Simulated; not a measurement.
# Timings for MoCl6: PBE and PBE0

MoCl6 has 7 atoms, and is taken here with a charge of −1 and with spin multiplicity 2. A run at the PBE0-D4/def2-TZVPD level (316 basis functions) took 1.7 min, on 4 threads of an Arm Neoverse V2.

Neighbour distances: Mo–Cl 2.31 Å. Single points, computed with an electronic-structure code. Settings: def2-TZVPD (316 functions); unrestricted; no search from other starts; core potential. Hardware for each run: 4 threads of an Arm Neoverse V2.

| Method | Energy (hartree) | Wall time | Notes |
| --- | --- | --- | --- |
| PBE-D4 | −2828.79462 | 29 s | started from an earlier run |
| PBE0-D4 | −2828.94478 | 1.7 min |  |

No ratio is drawn from the two times, since the runs differ in settings.

The PBE0-D4 run was launched with `dft run in.yaml --threads 4 --pin off --events-out ev --progress --plain --max-ram 4787MiB`.

Times are wall-clock times, each measured once on a shared host, where other jobs can slow it. The program was a development build of December 2026, and later builds may differ in speed. The results hold for the settings shown, and need not be converged.
